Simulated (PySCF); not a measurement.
What LC-ωPBE and PBE0 cost for C7H7FO

C7H7FO (SMILES OCC12C=CC3C1C32F) has 16 atoms, and is taken here as neutral and with spin multiplicity 1. An NMR calculation at the PBE0/pcSseg-1 level (188 basis functions) took 50 s in PySCF, on 1 thread of an Arm Neoverse N1. Every run below took under five minutes.

Neighbour distances include: C–F 1.34 Å, C–O 1.41 Å, C–C 1.33 to 1.54 Å, O–H 0.96 Å. NMR calculations, computed with PySCF 2.14.0 (with in-house routines). Settings: density fitting. Hardware for each run: 1 thread of an Arm Neoverse N1.

Method   Basis                         Mean C shielding (ppm)  Mean H shielding (ppm)  HOMO–LUMO gap (eV)  Wall time  Notes
LC-ωPBE  ANO-RCC-VDZP (161 functions)  106.6                   27.52                   11.66               3.6 min
PBE0     pcSseg-1 (188 functions)      96.7                    27.58                   6.82                50 s       also field gradients

No ratio is drawn from the two times, since the runs differ in settings.

Times are wall-clock times, each measured once on a host shared with other jobs, which makes it rough. Results belong to these settings; their convergence is not shown here.
